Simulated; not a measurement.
# What r²SCAN and CCSD(T) cost for CHClSi2

CHClSi2 (SMILES [Si]=C=[SiH]Cl) has 5 atoms, and is taken here as neutral and with spin multiplicity 1. A run at the CCSD(T)/def2-TZVP level (148 basis functions) took 26 s, on 1 thread of an Arm Neoverse V1. Every run below took under a minute.

Neighbour distances: Si–Cl 2.06 Å, Si–C 1.74 to 1.75 Å, Si–H 1.46 Å. Single points, computed with an electronic-structure code. Each run used 1 thread of an Arm Neoverse V1.
- r²SCAN-D4 (def2-SVP, 73 functions; no search from other starts): 2.1 s; energy −1077.36200 hartree
- HF (STO-3G, 33 functions): 0.20 s; energy −1063.60713 hartree

No cost ratio is given, since the runs differ in settings.

Another geometry was used too. Neighbour distances: Si–Cl 2.06 Å, Si–C 1.68 to 1.69 Å, Si–H 1.48 Å. Single point, run with an electronic-structure code. Settings: def2-TZVP (148 functions). CCSD(T) (16 frozen orbitals) took 26 s on 1 thread of an Arm Neoverse V1. Result: energy −1076.39907 hartree, correlation energy −0.60562 hartree.

The CCSD(T)/def2-TZVP run was launched with `dft run input.yaml --threads 1 --pin off --max-ram 2610MiB --events-out events.jsonl --progress --plain --runs-dir runs`.

Each time is the wall time of a single run on a host shared with other jobs, which makes it rough. The times of the program are those of a development build of December 2026. Unless noted, its times include a search for a lower state from other starts. Results belong to these settings; their convergence is not shown here.
